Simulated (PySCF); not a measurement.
What PBE and B3LYP cost for C4H6OSi

C4H6OSi (SMILES [SiH3]c1ccco1) has 12 atoms, and is taken here as neutral and with spin multiplicity 1. An NMR calculation at the B3LYP/pcSseg-1 level (139 basis functions) needed 8.3 s in PySCF, on 1 thread of an Arm Neoverse V2. Every run below took under a minute.

Neighbour distances include: Si–C 1.87 Å, C–O 1.34 to 1.36 Å, C–C 1.36 to 1.43 Å, Si–H 1.49 Å. NMR calculations, run with PySCF 2.14.0 (with in-house routines). Settings: pcSseg-1 (139 functions); density fitting. Hardware for each run: 1 thread of an Arm Neoverse V2.

Method   Mean C shielding (ppm)  Mean H shielding (ppm)  HOMO–LUMO gap (eV)  Wall time
KT3      56.6                    25.70                   4.61                14 s
PBE      45.3                    25.45                   4.61                13 s
B3LYP    40.7                    25.71                   6.11                8.3 s
PBE0     46.7                    25.49                   6.52                8.0 s
ωB97X-D  45.5                    25.64                   10.08               10 s

With matching settings and hardware, PBE0 took about 0.60 times as long as PBE. A ratio under one can come from fewer iterations or a quieter host.

Each time is the wall time of a single run on a shared host, where other jobs can slow it. The results hold for the settings shown, and need not be converged.
